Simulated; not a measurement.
# CH3BBrFO at 11 levels of theory: results, times and hardware

CH3BBrFO has 8 atoms, and is taken here as neutral and with spin multiplicity 1. A run at the CCSD(T)/def2-TZVPP level (214 basis functions) needed 34 s, on 4 threads of an Intel Xeon 6975P-C (Granite Rapids). Every run below took under a minute.

Neighbour distances include: B–Br 2.07 Å, C–F 1.29 Å, C–O 1.28 Å, B–C 1.57 Å. Single points, computed with an electronic-structure code. Hardware for each run: 4 threads of an Intel Xeon 6975P-C (Granite Rapids).

| Method | Basis | Energy (hartree) | Correlation energy (hartree) | HOMO–LUMO gap (eV) | Dipole (D) | Wall time | Notes |
| --- | --- | --- | --- | --- | --- | --- | --- |
| BLYP-D4 | def2-TZVPP (214 functions) | −2814.07616 | – | 2.86 | – | 1.1 s |  |
| revPBE-D4 | def2-TZVPP (214 functions) | −2813.80956 | – | 2.94 | – | 1.1 s |  |
| B97M-V | def2-TZVPP (214 functions) | −2813.57494 | – | 3.50 | – | 3.5 s |  |
| r²SCAN-D4 | def2-TZVPP (214 functions) | −2813.95844 | – | 3.36 | 3.56 | 2.2 s | also forces |
| BHLYP-D4 | def2-TZVPP (214 functions) | −2813.97043 | – | 7.34 | – | 1.8 s |  |
| HSE06-D4 | def2-TZVPP (214 functions) | −2813.53050 | – | 4.32 | – | 1.7 s |  |
| PBE0-D4 | def2-TZVPP (214 functions) | −2813.53739 | – | 5.10 | – | 1.6 s |  |
| PBE-QIDH | def2-TZVPP (214 functions) | −2813.18782 | – | – | – | 2.9 s | 13 frozen orbitals |
| MP2 | def2-QZVPP (407 functions) | −2812.57976 | −1.40535 | – | – | 10 s | 13 frozen orbitals |
| RPA@PBE | def2-TZVPP (214 functions) | −2812.63767 | −1.59258 | – | – | 2.2 s | 13 frozen orbitals |
| CCSD(T) | def2-TZVPP (214 functions) | −2812.20244 | −1.08789 | – | – | 34 s | 13 frozen orbitals |

At the same numerical settings on the same kind of machine, PBE-QIDH/def2-TZVPP took about 2.6 times as long as BLYP-D4/def2-TZVPP, RPA@PBE/def2-TZVPP about 2.0 times and CCSD(T)/def2-TZVPP about 31 times. No ratio to BLYP-D4/def2-TZVPP is drawn for r²SCAN-D4/def2-TZVPP or MP2/def2-QZVPP, since the runs differ in settings.

The CCSD(T)/def2-TZVPP run was launched with `dft run in.yaml --threads 4 --pin off --events-out ev --progress --plain --max-ram 10444MiB`.

Each time is the wall time of a single run on a shared host, where other jobs can slow it. The program was a development build of December 2026, and later builds may differ in speed. Unless noted, its times include a search for a lower state from other starts. The results hold for the settings shown, and need not be converged.
